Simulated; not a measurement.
# The cost of calculations on CB2Si

CB2Si (SMILES B1=C2B=[Si]12) has 4 atoms, and is taken here as neutral and with spin multiplicity 3, which need not be its ground state. A run at the CCSD(T)/def2-TZVPP level (135 basis functions) needed 26 s, on 1 thread of an Arm Neoverse V1.

Neighbour distances: Si–C 1.97 Å, B–Si 2.02 Å, B–C 1.43 Å. Single point, computed with an electronic-structure code. Settings: def2-TZVPP (135 functions); unrestricted. CCSD(T) (8 frozen orbitals) took 26 s on 1 thread of an Arm Neoverse V1. Result: energy −376.42530 hartree, correlation energy −0.43052 hartree.

Another geometry was used too. Neighbour distances: Si–C 2.23 Å, B–Si 2.02 Å, B–C 1.44 Å. Single point, computed with an electronic-structure code. Settings: def2-SVP (60 functions); unrestricted; no search from other starts. r²SCAN-D4 took 2.9 s on 1 thread of an Arm Neoverse V1. Result: energy −376.82086 hartree.

The CCSD(T)/def2-TZVPP run was launched with `dft run input.yaml --threads 1 --pin off --max-ram 2610MiB --events-out events.jsonl --progress --plain --runs-dir runs`.

Times are wall-clock times, each measured once on a shared host, where other jobs can slow it. The times of the program are those of a development build of December 2026. Unless noted, its times include a search for a lower state from other starts. The results hold for the settings shown, and need not be converged.
